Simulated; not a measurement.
The cost of calculations on C3H6O2S

C3H6O2S (SMILES OC1COCS1) has 12 atoms, and is taken here as neutral and with spin multiplicity 1. A run at the CCSD(T)/def2-TZVPP level (281 basis functions) needed 1.7 min, on 4 threads of an Intel Xeon 6975P-C (Granite Rapids). Every run below took under five minutes.

Neighbour distances include: C–S 1.81 to 1.82 Å, C–O 1.39 to 1.42 Å, C–C 1.53 Å, O–H 0.96 Å. Single points, run with an electronic-structure code. Each one ran with 4 threads of an Intel Xeon 6975P-C (Granite Rapids).

Method     Basis                       Energy (hartree)  Correlation energy (hartree)  HOMO–LUMO gap (eV)  Dipole (D)  Wall time  Notes
BLYP-D4    def2-TZVPP (281 functions)  −666.60539        –                             4.91                –           1.7 s
revPBE-D4  def2-TZVPP (281 functions)  −666.54929        –                             5.00                –           1.6 s
B97M-V     def2-TZVPP (281 functions)  −666.52426        –                             5.58                –           5.5 s
r²SCAN-D4  def2-TZVPP (281 functions)  −666.50289        –                             5.49                1.00        3.2 s      also forces
HSE06-D4   def2-TZVPP (281 functions)  −666.22163        –                             6.43                –           2.7 s
LC-ωPBE    def2-TZVPP (281 functions)  −666.39586        –                             12.28               –           2.2 s
PBE0-D4    def2-TZVPP (281 functions)  −666.24297        –                             7.21                –           2.5 s
PBE-QIDH   def2-TZVPP (281 functions)  −666.11022        –                             –                   –           4.7 s      10 frozen orbitals
MP2        def2-QZVPP (535 functions)  −665.70763        −1.23806                      –                   –           21 s       10 frozen orbitals
RPA@PBE    def2-TZVPP (281 functions)  −666.20428        −1.82932                      –                   –           4.9 s      10 frozen orbitals
CCSD(T)    def2-TZVPP (281 functions)  −665.68612        −1.24005                      –                   –           1.7 min    10 frozen orbitals

With matching settings and hardware, PBE-QIDH/def2-TZVPP took about 2.8 times as long as BLYP-D4/def2-TZVPP, RPA@PBE/def2-TZVPP about 2.9 times and CCSD(T)/def2-TZVPP about 61 times. No ratio to BLYP-D4/def2-TZVPP is drawn for r²SCAN-D4/def2-TZVPP or MP2/def2-QZVPP, since the runs differ in settings.

The CCSD(T)/def2-TZVPP run was launched with:
    dft run in.yaml --threads 4 --pin off --events-out ev --progress --plain --max-ram 10444MiB

Each time is the wall time of a single run on a shared host, where other jobs can slow it. The program was a development build of December 2026, and later builds may differ in speed. Unless noted, its times include a search for a lower state from other starts. The results hold for the settings shown, and need not be converged.
